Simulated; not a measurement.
# What PBE and PBE0 cost for BSiH3OCl

BSiH3OCl (SMILES OB([SiH2+])Cl) has 7 atoms, and is taken here with a charge of +1 and with spin multiplicity 1. A geometry optimisation at the PBE0-D4/def2-TZVP level (154 basis functions) finished in 64 s, on 2 threads of an Arm Neoverse V1. Every run below took under five minutes.

Neighbour distances at the start include: B–Cl 1.73 Å, B–Si 2.01 Å, B–O 1.31 Å, Si–H 1.47 Å. Geometry optimisation, run with an electronic-structure code. Settings: def2-TZVP (154 functions). PBE0-D4 took 64 s on 2 threads of an Arm Neoverse V1. Result: energy −851.01648 hartree.

Neighbour distances at the start include: B–Cl 1.86 Å, B–Si 2.01 Å, B–O 1.57 Å, Si–H 1.42 Å. Geometry optimisation, run with an electronic-structure code. Settings: def2-SVP (79 functions). PBE-D4 took 26 s on 2 threads of an Intel Xeon Platinum 8259CL (Cascade Lake). Result: energy −850.57311 hartree.

The PBE0-D4/def2-TZVP run was launched with `dft run in.yaml --threads 2 --pin off --events-out ev --progress --plain --max-ram 4352MiB`.

Times are wall-clock times, each measured once on a host shared with other jobs, which makes it rough. The times of the program are those of a development build of December 2026. Unless noted, its times include a search for a lower state from other starts. Results belong to these settings; their convergence is not shown here.
